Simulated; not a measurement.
CH8GeOSi: results and run times by method

CH8GeOSi (SMILES C[SiH](O)[GeH3]) has 12 atoms, and is taken here as neutral and with spin multiplicity 1. A run at the CCSD(T)/def2-TZVPP level (264 basis functions) needed 2.5 min, on 4 threads of an Intel Xeon Platinum 8259CL (Cascade Lake). Every run below took under five minutes.

Neighbour distances include: Ge–Si 2.38 Å, Si–O 1.66 Å, Si–C 1.87 Å, Ge–H 1.54 Å. Single points, run with an electronic-structure code. Hardware for each run: 4 threads of an Intel Xeon Platinum 8259CL (Cascade Lake).

Method     Basis                       Energy (hartree)  Correlation energy (hartree)  HOMO–LUMO gap (eV)  Dipole (D)  Wall time  Notes
LDA        def2-TZVPP (264 functions)  −2479.46772       –                             5.75                –           1.6 s
revPBE-D4  def2-TZVPP (264 functions)  −2484.51432       –                             5.90                –           2.2 s
B97M-V     def2-TZVPP (264 functions)  −2484.27238       –                             6.39                –           8.5 s
r²SCAN-D4  def2-TZVPP (264 functions)  −2484.65612       –                             6.52                2.06        4.5 s      also forces
BHLYP-D4   def2-TZVPP (264 functions)  −2484.67999       –                             9.69                –           3.7 s
HSE06-D4   def2-TZVPP (264 functions)  −2484.22846       –                             7.08                –           4.1 s
PBE0-D4    def2-TZVPP (264 functions)  −2484.24170       –                             7.84                –           3.4 s
PBE-QIDH   def2-TZVPP (264 functions)  −2483.80954       –                             –                   –           6.5 s      16 frozen orbitals
MP2        def2-QZVPP (513 functions)  −2482.97873       −1.11586                      –                   –           27 s       16 frozen orbitals
RPA@PBE    def2-TZVPP (264 functions)  −2483.09078       −1.35065                      –                   –           5.0 s      16 frozen orbitals
CCSD(T)    def2-TZVPP (264 functions)  −2482.69039       −0.88461                      –                   –           2.5 min    16 frozen orbitals

With matching settings and hardware, PBE-QIDH/def2-TZVPP took about 4.2 times as long as LDA/def2-TZVPP, RPA@PBE/def2-TZVPP about 3.2 times and CCSD(T)/def2-TZVPP about 96 times. No ratio to LDA/def2-TZVPP is drawn for r²SCAN-D4/def2-TZVPP or MP2/def2-QZVPP, since the runs differ in settings.

The CCSD(T)/def2-TZVPP run was launched with:
    dft run in.yaml --threads 4 --pin off --events-out ev --progress --plain --max-ram 10444MiB

Each time is the wall time of a single run on a shared host, where other jobs can slow it. The times of the program are those of a development build of December 2026. Unless noted, its times include a search for a lower state from other starts. The results hold for the settings shown, and need not be converged.
